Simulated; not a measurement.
# What MP2 and CCSD(T) cost for C2H6ClSi

C2H6ClSi has 10 atoms, and is taken here with a charge of +1 and with spin multiplicity 1. A run at the CCSD(T)/def2-SVP level (94 basis functions) finished in 4.5 s, on 2 threads of an Arm Neoverse V1. Every run below took under ten seconds.

Neighbour distances include: Si–Cl 2.02 Å, Si–C 2.33 to 2.34 Å, C–C 1.36 Å, Si–H 1.47 Å. Single points, run with an electronic-structure code. Each one ran with 2 threads of an Arm Neoverse V1.
- MP2 (def2-TZVPP, 230 functions; 12 frozen orbitals): 4.8 s; energy −828.10208 hartree, correlation energy −0.63046 hartree
- CCSD(T) (def2-SVP, 94 functions; 12 frozen orbitals): 4.5 s; energy −827.68273 hartree, correlation energy −0.56740 hartree

No ratio is drawn from the two times, since the runs differ in settings.

The CCSD(T)/def2-SVP run was launched with `dft run input.yaml --threads 2 --pin off --max-ram 4350MiB --events-out events.jsonl --progress --plain --runs-dir runs`.

Each time is the wall time of a single run on a host shared with other jobs, which makes it rough. The program was a development build of December 2026, and later builds may differ in speed. Unless noted, its times include a search for a lower state from other starts. Results belong to these settings; their convergence is not shown here.
